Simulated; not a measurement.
# What PBEsol and r²SCAN cost for HfN4Te2

The system is a crystal of composition HfN4Te2. A relaxation of cell and atoms at the r²SCAN+rVV10 level (7 atoms, 6×6×6 k mesh) took 42 s, on 4 threads of an Intel Xeon Platinum 8488C (Sapphire Rapids).

Starting cell: 7 atoms, space group I422, edges of 4.982 Å, angles of 110.6°, 110.6° and 107.3°, 13.58 Å³ per atom. Relaxation of cell and atoms, run with an electronic-structure code. Settings: plane waves to 500 eV with PAW; a 6×6×6 k mesh; no spin polarisation. r²SCAN+rVV10 took 42 s on 4 threads of an Intel Xeon Platinum 8488C (Sapphire Rapids). Result: relaxed volume 13.83 Å³/atom, no gap.

Starting cell: 7 atoms, space group I422, edges of 5.502 Å, angles of 104°, 104° and 121.1°, 17.75 Å³ per atom. Relaxation of cell and atoms, computed with an electronic-structure code. Settings: plane waves to 420 eV with PAW; a 6×6×6 k mesh; no spin polarisation. PBEsol took 32 s on 4 threads of an Intel Xeon Platinum 8488C (Sapphire Rapids). Result: relaxed volume 13.58 Å³/atom, no gap.

The r²SCAN+rVV10 run was launched with `dft run input.yaml --threads 4 --pin off --max-ram 4608MiB --backend cpu --events-out ev --progress --plain --runs-dir out`.

Times are wall-clock times, each measured once on a shared host, where other jobs can slow it. The times of the program are those of a development build of December 2026. Results belong to these settings; their convergence is not shown here.
